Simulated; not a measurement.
# What PBE and CCSD(T) cost for C3H9BO3

C3H9BO3 has 16 atoms, and is taken here as neutral and with spin multiplicity 1. A run at the CCSD(T)/def2-TZVPP level needed 4.3 min, on 8 threads of an Intel Xeon 6975P-C (Granite Rapids). Every run below took under five minutes.

Neighbour distances: B–O 1.36 to 1.38 Å, C–C 1.41 to 1.48 Å, O–H 0.96 Å, C–H 1.09 to 1.31 Å. No bond of normal length joins BH2O3 and C3H7, which come within 1.35 Å. The geometry comes from a search for a transition state. Single points, run with an electronic-structure code. Settings: def2-TZVPP. Each run used 8 threads of an Intel Xeon 6975P-C (Granite Rapids).

| Method | Energy (hartree) | Dipole (D) | Wall time | Notes |
| --- | --- | --- | --- | --- |
| PBE-D4 | −370.04744 | 4.40 | 1.5 s | also forces |
| r²SCAN-D4 | −370.28305 | 4.62 | 2.4 s | also forces |
| B3LYP-D4 | −370.50761 | 4.82 | 2.8 s | also forces |
| PBE0-D4 | −370.06069 | 4.83 | 2.6 s | also forces |
| ωB97M-V | −370.33036 | 5.00 | 5.6 s | also forces |
| PBE-QIDH | −369.99842 | – | 4.0 s |  |
| MP2 | −369.66740 | – | 3.0 s |  |
| CCSD(T) | −369.76087 | – | 4.3 min |  |

At the same numerical settings on the same kind of machine, r²SCAN-D4 took about 1.6 times as long as PBE-D4, and ωB97M-V about 3.7 times. No ratio to PBE-D4 is drawn for PBE-QIDH, MP2 or CCSD(T), since the runs differ in settings.

The CCSD(T) run was launched with `dft run input.yaml --threads 8 --pin off --max-ram 18432MiB --backend cpu --events-out ev --progress --plain --runs-dir out`.

Each time is the wall time of a single run on a host shared with other jobs, which makes it rough. The times of the program are those of a development build of December 2026. Unless noted, its times include a search for a lower state from other starts. The results hold for the settings shown, and need not be converged.
